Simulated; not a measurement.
# Al6As at 2 levels of theory: results, times and hardware

Al6As has 7 atoms, and is taken here with a charge of +1 and with spin multiplicity 3, which need not be its ground state. A run at the PBE0-D4/def2-TZVP level (270 basis functions) took 44 s, on 4 threads of an Arm Neoverse V2.

Neighbour distances: Al–As 2.44 to 2.57 Å, Al–Al 2.56 to 3.01 Å. Single points, computed with an electronic-structure code. Settings: def2-TZVP (270 functions); unrestricted; no search from other starts. Each one ran with 4 threads of an Arm Neoverse V2.
- PBE-D4 (started from an earlier run): 12 s; energy −3689.21087 hartree
- PBE0-D4: 44 s; energy −3689.38183 hartree

No ratio is drawn from the two times, since the runs differ in settings.

The PBE0-D4 run was launched with `dft run in.yaml --threads 4 --pin off --events-out ev --progress --plain --max-ram 4787MiB`.

Each time is the wall time of a single run on a host shared with other jobs, which makes it rough. The program was a development build of December 2026, and later builds may differ in speed. Results belong to these settings; their convergence is not shown here.
